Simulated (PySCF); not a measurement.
# How long does PBE0 take for C5H5ClF2Si?

C5H5ClF2Si (SMILES FC(F)C1=CC=C(Cl)[SiH2]1) has 14 atoms, and is taken here as neutral and with spin multiplicity 1. A run at the PBE0/def2-SVP level (159 basis functions) took 17 s in PySCF, on 1 thread of an AMD EPYC. Every run below took under a minute.

Neighbour distances include: C–Cl 1.71 Å, Si–C 1.89 to 1.91 Å, C–F 1.36 Å, C–C 1.34 to 1.48 Å. NMR calculation, computed with PySCF 2.14.0 (with in-house routines). Settings: pcSseg-1 (192 functions); density fitting; continuum solvent, tetrahydrofuran. WP04 took 47 s on 1 thread of an AMD EPYC. Result: mean C shielding 29.0 ppm, mean H shielding 26.20 ppm, HOMO–LUMO gap 3.93 eV.

The geometry is the same as above. Single point, run with PySCF 2.14.0 (with in-house routines). Settings: def2-SVP (159 functions); density fitting; continuum solvent, tetrahydrofuran. PBE0 took 17 s on 1 thread of an AMD EPYC. Result: energy −1141.66404 hartree, HOMO–LUMO gap 4.84 eV, dipole 2.23 D.

Times are wall-clock times, each measured once on a shared host, where other jobs can slow it. Results belong to these settings; their convergence is not shown here.
